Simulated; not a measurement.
# Timings for BGeSiF: HF and r²SCAN

BGeSiF (SMILES F[B]=[Ge]=[Si]) has 4 atoms, and is taken here as neutral and with spin multiplicity 3, which need not be its ground state. A run at the r²SCAN-D4/def2-SVP level (78 basis functions) finished in 15 s, on 1 thread of an Intel Xeon at 2.5 GHz (Skylake/Cascade Lake). Every run below took under a minute.

Neighbour distances: Ge–Si 2.38 Å, B–Ge 1.90 Å, B–F 1.32 Å. Single points, run with an electronic-structure code. Settings: unrestricted. Hardware for each run: 1 thread of an Intel Xeon at 2.5 GHz (Skylake/Cascade Lake).
- r²SCAN-D4 (def2-SVP, 78 functions; no search from other starts): 15 s; energy −2490.55400 hartree
- HF (STO-3G, 37 functions): 12 s; energy −2459.63202 hartree

No cost ratio is given, since the runs differ in settings. ⟨S²⟩ of the unrestricted determinant reaches 2.26, against 2.00 for a pure spin state. A busy host probably lengthened the runs of r²SCAN-D4/def2-SVP and HF/STO-3G.

The r²SCAN-D4/def2-SVP run was launched with `dft run input.yaml --threads 1 --pin off --max-ram 2610MiB --events-out events.jsonl --progress --plain --runs-dir runs`.

Each time is the wall time of a single run on a shared host, where other jobs can slow it. The program was a development build of December 2026, and later builds may differ in speed. Unless noted, its times include a search for a lower state from other starts. The results hold for the settings shown, and need not be converged.
